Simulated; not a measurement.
# How long does PBE0 take for C7H4FNO?

C7H4FNO (SMILES [N]c1cccc(F)c1C=O) has 14 atoms, and is taken here as neutral and with spin multiplicity 3, which need not be its ground state. A geometry optimisation at the PBE0-D4/def2-TZVP level (334 basis functions) finished in 1.9 min, on 4 threads of an Arm Neoverse V2. Every run below took under five minutes.

Neighbour distances at the start include: C–F 1.33 Å, C–O 1.22 Å, C–N 1.32 Å, C–C 1.39 to 1.48 Å. Geometry optimisations, computed with an electronic-structure code. Settings: unrestricted.

| Method | Basis | Energy (hartree) | Dipole (D) | Wall time | Hardware |
| --- | --- | --- | --- | --- | --- |
| PBE-D4 | def2-SVP (160 functions) | −497.94584 | 4.42 | 26 s | 4 threads, AMD EPYC (Zen 3) |
| HF | 6-31G* (158 functions) | −496.11660 | 4.40 | 65 s | 4 threads, AMD EPYC (Zen 3) |
| PBE0-D4 | def2-TZVP (334 functions) | −498.51124 | 4.71 | 1.9 min | 4 threads, Arm Neoverse V2 |

No ratio to PBE-D4/def2-SVP is drawn for PBE0-D4/def2-TZVP, since the runs differ in hardware and settings. ⟨S²⟩ of the unrestricted determinant reaches 2.84, against 2.00 for a pure spin state.

The PBE0-D4/def2-TZVP run was launched with `dft run input.yaml --threads 4 --pin off --max-ram 10240MiB --backend cpu --events-out ev --progress --plain --runs-dir out`.

Each time is the wall time of a single run on a shared host, where other jobs can slow it. The program was a development build of December 2026, and later builds may differ in speed. Unless noted, its times include a search for a lower state from other starts. Results belong to these settings; their convergence is not shown here.
